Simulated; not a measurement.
# HTeO2: results and run times by method

HTeO2 has 4 atoms, and is taken here with a charge of −1 and with spin multiplicity 1. A run at the CCSD(T)/def2-TZVPPD level (156 basis functions) took 25 s, on 2 threads of an Arm Neoverse V1.

Neighbour distances: Te–O 1.83 Å, Te–H 1.75 Å. Single points, run with an electronic-structure code. Settings: def2-TZVPPD (156 functions); core potential. Each run used 2 threads of an Arm Neoverse V1.

| Method | Energy (hartree) | Correlation energy (hartree) | HOMO–LUMO gap (eV) | Wall time | Notes |
| --- | --- | --- | --- | --- | --- |
| PBE-D4 | −418.99448 | – | – | 2.0 s |  |
| r²SCAN-D4 | −419.17411 | – | – | 3.8 s |  |
| B3LYP-D4 | −419.23326 | – | – | 2.9 s |  |
| PBE0-D4 | −418.98611 | – | 4.66 | 2.5 s |  |
| ωB97M-V | −419.06146 | – | – | 9.5 s |  |
| CCSD(T) | −418.30872 | −0.99429 | – | 25 s | 6 frozen orbitals |

With matching settings and hardware, r²SCAN-D4 took about 1.9 times as long as PBE-D4, ωB97M-V about 4.7 times and CCSD(T) about 12 times.

The CCSD(T) run was launched with `dft run in.yaml --threads 2 --pin off --events-out ev --progress --plain --max-ram 4352MiB`.

Times are wall-clock times, each measured once on a shared host, where other jobs can slow it. The program was a development build of December 2026, and later builds may differ in speed. Unless noted, its times include a search for a lower state from other starts. Results belong to these settings; their convergence is not shown here.
